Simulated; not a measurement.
# CH5GaO3 at 2 levels of theory: results, times and hardware

CH5GaO3 has 10 atoms, and is taken here as neutral and with spin multiplicity 1. A run at the r²SCAN-D4/def2-SVP level (113 basis functions) took 3.6 s, on 2 threads of an Intel Xeon at 2.5 GHz (Skylake/Cascade Lake).

Neighbour distances include: Ga–O 1.73 to 1.74 Å, Ga–C 2.20 Å, C–O 1.11 Å, Ga–H 1.50 Å. No bond of normal length joins CH3GaO3, H and H, which come within 0.80 Å. Single points, run with an electronic-structure code. Each run used 2 threads of an Intel Xeon at 2.5 GHz (Skylake/Cascade Lake).

| Method | Basis | Energy (hartree) | Wall time | Notes |
| --- | --- | --- | --- | --- |
| r²SCAN-D4 | def2-SVP (113 functions) | −2191.02258 | 3.6 s | no search from other starts |
| HF | STO-3G (43 functions) | −2162.63874 | 0.95 s |  |

No ratio is drawn from the two times, since the runs differ in settings.

The r²SCAN-D4/def2-SVP run was launched with `dft run input.yaml --threads 2 --pin off --max-ram 4350MiB --events-out events.jsonl --progress --plain --runs-dir runs`.

Times are wall-clock times, each measured once on a shared host, where other jobs can slow it. The program was a development build of December 2026, and later builds may differ in speed. Unless noted, its times include a search for a lower state from other starts. The results hold for the settings shown, and need not be converged.
